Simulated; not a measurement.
# How long does HSE06 take for AuCu32Cl32?

The system is a supercell of composition AuCu32Cl32 with a charge of +1 per cell. A run at the HSE06 level (65 atoms, 1×1×1 shifted k mesh) finished in 32 s, on one NVIDIA GB200 GPU and 8 threads of an Arm Neoverse V2. Every run below took under a minute.

Cell: 65 atoms, edges of 10.579 Å, angles of 90°, 18.22 Å³ per atom. Single point with forces, populations and analysis of states, computed with an electronic-structure code. Settings: plane waves to 420 eV with PAW; a 1×1×1 shifted k mesh; no spin polarisation; symmetry off. HSE06 took 32 s on one NVIDIA GB200 GPU and 8 threads of an Arm Neoverse V2. Result: gap 0.97 eV, largest force 0.800 eV/Å.

The forces show that the atoms are well away from equilibrium.

Starting cell: 65 atoms, edges of 10.579 Å, angles of 90°, 18.22 Å³ per atom. Its atoms' positions may differ from those above. Relaxation of the atoms, run with an electronic-structure code. Further output: populations. Settings: plane waves to 420 eV with PAW; a 1×1×1 shifted k mesh; no spin polarisation; symmetry off. PBEsol took 23 s on one NVIDIA GB200 GPU and 8 threads of an Arm Neoverse V2. Result: gap 0.30 eV.

The HSE06 run was launched with `dft run in.yaml --threads 8 --pin off --max-ram 118750MiB --runs-dir r --events-out ev --progress --plain --backend cuda --devices 0, --max-vram 170GiB`.

Each time is the wall time of a single run on a host shared with other jobs, which makes it rough. Other jobs may have used the GPU too. The program was a development build of December 2026, and later builds may differ in speed. Gaps lie between the cell's highest filled and lowest empty level on the k mesh. Results belong to these settings; their convergence is not shown here.
